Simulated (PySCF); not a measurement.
# Ge2HF5 at 4 levels of theory: results, times and hardware

Ge2HF5 (SMILES [F][GeH]([F])[Ge]([F])([F])[F]) has 8 atoms, and is taken here as neutral and with spin multiplicity 1. An NMR calculation at the PBE0/pcSseg-1 level (172 basis functions) finished in 21 s in PySCF, on 1 thread of an Arm Neoverse V1. Every run below took under a minute.

Neighbour distances: Ge–Ge 2.43 Å, Ge–F 1.72 Å, Ge–H 1.53 Å. NMR calculations, computed with PySCF 2.14.0 (with in-house routines). Settings: pcSseg-1 (172 functions); density fitting. Each run used 1 thread of an Arm Neoverse V1.

| Method | Mean H shielding (ppm) | HOMO–LUMO gap (eV) | Wall time |
| --- | --- | --- | --- |
| BLYP | 24.87 | 5.86 | 27 s |
| BP86 | 24.70 | 5.93 | 27 s |
| PBE0 | 25.05 | 8.46 | 21 s |
| mPW1PW91 | 25.11 | 8.46 | 20 s |

On like hardware and at like settings, PBE0 took about 0.78 times as long as BLYP. A ratio under one can come from fewer iterations or a quieter host.

Each time is the wall time of a single run on a shared host, where other jobs can slow it. Results belong to these settings; their convergence is not shown here.
